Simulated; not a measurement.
What PBE and CCSDT(Q) cost for AlSF

AlSF has 3 atoms, and is taken here with a charge of +1 and with spin multiplicity 4, which need not be its ground state. A run at the CCSDT(Q)/cc-pVDZ level (50 basis functions) needed 55 s, on 1 thread of an Arm Neoverse V1. Every run below took under a minute.

Neighbour distances: Al–S 2.21 Å, Al–F 1.65 Å. Single points, run with an electronic-structure code. Hardware for each run: 1 thread of an Arm Neoverse V1.

Method                Basis                   Energy (hartree)  Correlation energy (hartree)  Wall time  Notes
PBE                   cc-pVDZ (50 functions)  −739.71923        –                             7.0 s      unrestricted
r²SCAN                cc-pVDZ (50 functions)  −740.02750        –                             10 s       unrestricted; also forces
HF                    cc-pVDZ (50 functions)  −738.62721        –                             0.82 s     unrestricted
B3LYP                 cc-pVDZ (50 functions)  −740.15534        –                             2.2 s      unrestricted
r²SCAN0               cc-pVDZ (50 functions)  −740.00806        –                             5.0 s      unrestricted
ωB97M-V               cc-pVDZ (50 functions)  −740.06326        –                             12 s       unrestricted; also forces
PBE-QIDH              cc-pVDZ (50 functions)  −739.55253        –                             3.4 s      11 frozen orbitals; unrestricted
MP2                   cc-pVDZ (50 functions)  −738.94498        −0.31778                      0.81 s     no frozen orbitals; unrestricted
RPA@PBE               cc-pVDZ (50 functions)  −739.10027        −0.51663                      10 s       11 frozen orbitals; unrestricted
FIC-NEVPT4(SD)(11,8)  6-31G (35 functions)    −738.69138        –                             7.0 s      frozen core; restricted open-shell
CCSD(T)               cc-pVDZ (50 functions)  −738.96018        −0.33298                      8.0 s      11 frozen orbitals; unrestricted; also forces
CCSDT(Q)              cc-pVDZ (50 functions)  −738.96177        −0.33455                      55 s       11 frozen orbitals; unrestricted

No ratio to PBE/cc-pVDZ is drawn for the higher levels, because of different settings or searches for a lower state. CCSDT(Q)/cc-pVDZ lies 1.59 millihartree below CCSD(T)/cc-pVDZ.

The CCSDT(Q)/cc-pVDZ run was launched with:
    dft run in.yaml --threads 1 --pin off --events-out ev --progress --plain --max-ram 2393MiB

Times are wall-clock times, each measured once on a shared host, where other jobs can slow it. The times of the program are those of a development build of December 2026. Unless noted, its times include a search for a lower state from other starts. Results belong to these settings; their convergence is not shown here.
